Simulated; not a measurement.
# C9H16 at 11 levels of theory: results, times and hardware

C9H16 (SMILES CCCC#CCCCC) has 25 atoms, and is taken here as neutral and with spin multiplicity 1. A run at the CCSD(T)/def2-TZVPP level (503 basis functions) needed 74 s, on one NVIDIA H100 GPU and 4 threads of an AMD EPYC 7R13 (Zen 3). Every run below took under five minutes.

Neighbour distances: C–C 1.20 to 1.53 Å, C–H 1.09 to 1.10 Å. Single points, run with an electronic-structure code. Each run used one NVIDIA H100 GPU and 4 threads of an AMD EPYC 7R13 (Zen 3).

| Method | Basis | Energy (hartree) | Correlation energy (hartree) | HOMO–LUMO gap (eV) | Dipole (D) | Wall time | Notes |
| --- | --- | --- | --- | --- | --- | --- | --- |
| LDA | def2-TZVPP (503 functions) | −349.32601 | – | 5.95 | – | 4.8 s |  |
| BLYP-D4 | def2-TZVPP (503 functions) | −352.50967 | – | 5.94 | – | 4.2 s |  |
| B97M-V | def2-TZVPP (503 functions) | −352.68603 | – | 6.43 | – | 6.5 s |  |
| r²SCAN-D4 | def2-TZVPP (503 functions) | −352.45057 | – | 6.67 | 0.24 | 7.0 s | also forces |
| HSE06-D4 | def2-TZVPP (503 functions) | −352.22381 | – | 7.27 | – | 9.0 s |  |
| PBE0-D4 | def2-TZVPP (503 functions) | −352.24735 | – | 8.04 | – | 7.0 s |  |
| ωB97X-V | def2-TZVPP (503 functions) | −352.57432 | – | 12.24 | – | 7.5 s |  |
| B2PLYP | def2-TZVPP (503 functions) | −352.33373 | – | – | – | 13 s | 9 frozen orbitals |
| MP2 | def2-QZVPP (993 functions) | −351.84731 | −1.62010 | – | – | 11 s | 9 frozen orbitals |
| RPA@PBE | def2-TZVPP (503 functions) | −352.66679 | −2.53680 | – | – | 11 s | 9 frozen orbitals |
| CCSD(T) | def2-TZVPP (503 functions) | −351.88630 | −1.67493 | – | – | 74 s | 9 frozen orbitals |

No ratio to LDA/def2-TZVPP is drawn for the higher levels, because of different settings or a GPU on a shared host.

The CCSD(T)/def2-TZVPP run was launched with `dft run in.yaml --threads 4 --pin off --events-out ev --progress --plain --max-ram 66560MiB --backend cuda --devices 0, --max-vram 37GiB`.

Each time is the wall time of a single run on a shared host, where other jobs can slow it. Other jobs may have used the GPU too. The times of the program are those of a development build of December 2026. Unless noted, its times include a search for a lower state from other starts. The results hold for the settings shown, and need not be converged.
